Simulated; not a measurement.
# The cost of calculations on Si2H4OF2

Si2H4OF2 (SMILES F[SiH](F)O[SiH3]) has 9 atoms, and is taken here as neutral and with spin multiplicity 3, which need not be its ground state. A run at the PBE0/def2-TZVPD level (242 basis functions) needed 43 s, on 1 thread of an Intel Xeon 6975P-C (Granite Rapids). Every run below took under a minute.

Neighbour distances: Si–F 1.61 Å, Si–O 1.62 to 1.67 Å, Si–H 1.47 to 1.49 Å. Single point, run with an electronic-structure code. Settings: def2-TZVPD (242 functions); unrestricted. PBE0 took 43 s on 1 thread of an Intel Xeon 6975P-C (Granite Rapids). Result: energy −855.88975 hartree.

Another geometry was used too. Neighbour distances: Si–F 1.59 Å, Si–O 1.59 to 1.64 Å, Si–H 1.43 to 1.46 Å. Single point, run with an electronic-structure code. Settings: def2-SVP (98 functions); unrestricted; no search from other starts. r²SCAN-D4 took 3.3 s on 1 thread of an Intel Xeon 6975P-C (Granite Rapids). Result: energy −855.65489 hartree.

The PBE0/def2-TZVPD run was launched with `dft run input.yaml --threads 1 --pin off --max-ram 2610MiB --events-out events.jsonl --progress --plain --runs-dir runs`.

Times are wall-clock times, each measured once on a host shared with other jobs, which makes it rough. The program was a development build of December 2026, and later builds may differ in speed. Unless noted, its times include a search for a lower state from other starts. The results hold for the settings shown, and need not be converged.
